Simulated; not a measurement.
# The cost of calculations on C4H5FN2Se

C4H5FN2Se (SMILES CNc1c[se]nc1F) has 13 atoms, and is taken here as neutral and with spin multiplicity 1. A run at the CCSD(T)/def2-SVP level (155 basis functions) finished in 1.9 min, on 2 threads of an Intel Xeon at 2.7 GHz.

Neighbour distances include: N–Se 1.83 Å, C–Se 1.88 Å, C–F 1.34 Å, C–N 1.28 to 1.44 Å. Single points, run with an electronic-structure code. Each one ran with 2 threads of an Intel Xeon at 2.7 GHz.

| Method | Basis | Energy (hartree) | Correlation energy (hartree) | Wall time | Notes |
| --- | --- | --- | --- | --- | --- |
| MP2 | def2-TZVPP (335 functions) | −2764.23137 | −1.56993 | 32 s | 16 frozen orbitals |
| CCSD(T) | def2-SVP (155 functions) | −2763.29157 | −1.35700 | 1.9 min | 16 frozen orbitals |

No cost ratio is given, since the runs differ in settings.

Another geometry was used too. Neighbour distances include: N–Se 1.77 Å, C–Se 1.86 Å, C–F 1.34 Å, C–N 1.29 to 1.44 Å. Single point, run with an electronic-structure code. Settings: def2-SVP (155 functions); no search from other starts. r²SCAN-D4 took 3.3 s on 2 threads of an Intel Xeon at 2.7 GHz. Result: energy −2765.54541 hartree.

The CCSD(T)/def2-SVP run was launched with `dft run input.yaml --threads 2 --pin off --max-ram 5220MiB --events-out events.jsonl --progress --plain --runs-dir runs`.

Each time is the wall time of a single run on a host shared with other jobs, which makes it rough. The program was a development build of December 2026, and later builds may differ in speed. Unless noted, its times include a search for a lower state from other starts. The results hold for the settings shown, and need not be converged.
